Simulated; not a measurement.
# ZnBN2H2F at 2 levels of theory: results, times and hardware

ZnBN2H2F has 7 atoms, and is taken here with a charge of +1 and with spin multiplicity 2. A run at the B2GP-PLYP/cc-pVTZ level (216 basis functions) needed 1.7 min, on 4 threads of an Arm Neoverse V1. Every run below took under five minutes.

Neighbour distances include: Zn–N 1.88 Å, Zn–B 2.24 Å, B–F 1.35 Å, B–N 1.44 Å. Single point, run with an electronic-structure code. Settings: def2-TZVP (184 functions); restricted open-shell. LC-ωPBE took 14 s on 4 threads of an Arm Neoverse V1. Result: energy −2014.27430 hartree.

Another geometry was used too. Neighbour distances include: Zn–N 1.69 to 1.88 Å, Zn–B 2.10 Å, B–F 1.53 Å, B–N 1.30 to 1.40 Å. The geometry need not be a minimum. Single point with forces, computed with an electronic-structure code. Settings: cc-pVTZ (216 functions); unrestricted. B2GP-PLYP (9 frozen orbitals) took 1.7 min on 4 threads of an Arm Neoverse V1. Result: energy −2014.18955 hartree.

The B2GP-PLYP/cc-pVTZ run was launched with `dft run in.yaml --threads 4 --pin off --events-out ev --progress --plain --max-ram 10444MiB`.

Times are wall-clock times, each measured once on a shared host, where other jobs can slow it. The program was a development build of December 2026, and later builds may differ in speed. Unless noted, its times include a search for a lower state from other starts. Results belong to these settings; their convergence is not shown here.
